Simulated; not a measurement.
# C4H7BrO: results and run times by method

C4H7BrO (SMILES CC(Br)CC=O) has 13 atoms, and is taken here as neutral and with spin multiplicity 1. A run at the r²SCAN-D4/def2-SVP level (137 basis functions) needed 2.2 s, on 4 threads of an Arm Neoverse V1. Every run below took under ten seconds.

Neighbour distances: C–Br 1.98 Å, C–O 1.20 Å, C–C 1.51 to 1.52 Å, C–H 1.09 to 1.11 Å. Single points, computed with an electronic-structure code. Each run used 4 threads of an Arm Neoverse V1.

| Method | Basis | Energy (hartree) | Wall time | Notes |
| --- | --- | --- | --- | --- |
| r²SCAN-D4 | def2-SVP (137 functions) | −2805.38469 | 2.2 s | no search from other starts |
| HF | STO-3G (50 functions) | −2772.18894 | 0.22 s |  |

No ratio is drawn from the two times, since the runs differ in settings.

The r²SCAN-D4/def2-SVP run was launched with `dft run input.yaml --threads 4 --pin off --max-ram 7830MiB --events-out events.jsonl --progress --plain --runs-dir runs`.

Times are wall-clock times, each measured once on a shared host, where other jobs can slow it. The times of the program are those of a development build of December 2026. Unless noted, its times include a search for a lower state from other starts. The results hold for the settings shown, and need not be converged.
